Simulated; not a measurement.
# Timings for C2HMgP: HF and r²SCAN

C2HMgP has 5 atoms, and is taken here as neutral and with spin multiplicity 1. A run at the r²SCAN-D4/def2-SVP level (69 basis functions) needed 1.9 s, on 1 thread of an Arm Neoverse V1. Every run below took under ten seconds.

Neighbour distances: Mg–P 2.35 Å, C–P 1.79 to 1.87 Å, C–C 1.32 Å, C–H 1.07 Å. Single points, computed with an electronic-structure code. Each run used 1 thread of an Arm Neoverse V1.

| Method | Basis | Energy (hartree) | Wall time | Notes |
| --- | --- | --- | --- | --- |
| r²SCAN-D4 | def2-SVP (69 functions) | −617.75128 | 1.9 s | no search from other starts |
| HF | STO-3G (29 functions) | −609.17750 | 0.14 s |  |

No ratio is drawn from the two times, since the runs differ in settings.

The r²SCAN-D4/def2-SVP run was launched with `dft run input.yaml --threads 1 --pin off --max-ram 2610MiB --events-out events.jsonl --progress --plain --runs-dir runs`.

Each time is the wall time of a single run on a host shared with other jobs, which makes it rough. The program was a development build of December 2026, and later builds may differ in speed. Unless noted, its times include a search for a lower state from other starts. The results hold for the settings shown, and need not be converged.
